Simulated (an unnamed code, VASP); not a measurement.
# The cost of calculations on RbLuS2

The system is a crystal of composition RbLuS2. A relaxation of cell and atoms at the r²SCAN+rVV10 level (8 atoms, 4×4×4 k mesh) took 66 s in the unnamed code, on 4 threads of an Arm Neoverse V1.

Starting cell: 8 atoms, space group I4/mcm, edges of 6.634 Å, angles of 106.1°, 106.1° and 116.4°, 27.78 Å³ per atom. Relaxation of cell and atoms, run with the unnamed code. Settings: plane waves to 500 eV with PAW; a 4×4×4 k mesh; no spin polarisation. r²SCAN+rVV10 took 66 s on 4 threads of an Arm Neoverse V1. Result: relaxed volume 28.11 Å³/atom, gap 2.99 eV.

The cell is the same as at the start above. Single point with forces, stress and fields on a grid, run with VASP 6.6.1. Settings: plane waves to 600 eV with PAW (Lu, Rb_sv, S); a 4×4×4 k mesh; no spin polarisation; PBEsol with 1 MPI rank on an AMD EPYC (Zen 5). Result: gap 2.50 eV, pressure 0.2 GPa, largest force 0.038 eV/Å.

The r²SCAN+rVV10 run was launched with `dft run input.yaml --threads 4 --pin off --max-ram 4608MiB --backend cpu --events-out ev --progress --plain --runs-dir out`.

Each time is the wall time of a single run on a host shared with other jobs, which makes it rough. The times of the unnamed code are those of a development build of December 2026. Gaps are read on the k mesh, which can miss the band edges. The results hold for the settings shown, and need not be converged.
